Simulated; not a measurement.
# The cost of calculations on Y2CH2

The system is a crystal of composition Y2CH2. A run at the r²SCAN level (5 atoms, 12×12×12 k mesh) finished in 31 s, on 1 thread of an Intel Xeon Platinum 8375C (Ice Lake).

Starting cell: 5 atoms, space group R-3m, edges of 8.302 Å, angles of 25°, 17.92 Å³ per atom. Relaxation of cell and atoms, run with an electronic-structure code. Settings: plane waves to 420 eV with PAW; a 12×12×12 k mesh; no spin polarisation. PBE took 3.2 min on 1 thread of an Intel Xeon Platinum 8375C (Ice Lake). Result: relaxed volume 19.72 Å³/atom, gap 0.89 eV.

Another cell: 5 atoms, space group R-3m, edges of 9.066 Å, angles of 22.8°, 19.72 Å³ per atom. Single point with forces and stress, computed with an electronic-structure code. Settings: plane waves to 500 eV with PAW; a 12×12×12 k mesh; no spin polarisation. r²SCAN took 31 s on 1 thread of an Intel Xeon Platinum 8375C (Ice Lake). Result: gap 1.17 eV, pressure −0.1 GPa, largest force 0.053 eV/Å.

The r²SCAN run was launched with `dft run input.yaml --threads 1 --pin off --max-ram 2560MiB --backend cpu --events-out ev --progress --plain --runs-dir out`.

Each time is the wall time of a single run on a host shared with other jobs, which makes it rough. The times of the program are those of a development build of December 2026. Gaps are read on the k mesh, which can miss the band edges. Results belong to these settings; their convergence is not shown here.
